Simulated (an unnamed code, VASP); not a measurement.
The cost of calculations on Cs7Sn8HBr24

The system is a supercell of composition Cs7Sn8HBr24 with a charge of −2 per cell. A run at the HSE06 level (40 atoms, 1×1×1 shifted k mesh) needed 4.8 min in the unnamed code, on 7 threads of an Arm Neoverse V2.

Cell: 40 atoms, edges of 11.500 Å, angles of 90°, 38.02 Å³ per atom. Single point with forces, populations and analysis of states, run with the unnamed code. Settings: plane waves to 420 eV with PAW; a 1×1×1 shifted k mesh; no spin polarisation; symmetry off. HSE06 took 4.8 min on 7 threads of an Arm Neoverse V2. Result: gap 2.81 eV, largest force 0.189 eV/Å.

The cell is the same as above. Single point with forces and stress, computed with VASP 6.6.1. Settings: plane waves to 520 eV with PAW (Br, Cs_sv, H, Sn_d); a 1×1×1 shifted k mesh; no spin polarisation; symmetry off; PBEsol. Result: largest force 0.038 eV/Å.

A busy host probably lengthened the run of PBEsol.

The HSE06 run was launched with:
    dft run in.yaml --threads 7 --pin off --max-ram 13300MiB --runs-dir r --events-out ev --progress --plain

Times are wall-clock times, each measured once on a shared host, where other jobs can slow it. The times of the unnamed code are those of a development build of December 2026. Gaps lie between the cell's highest filled and lowest empty level on the k mesh. The results hold for the settings shown, and need not be converged.
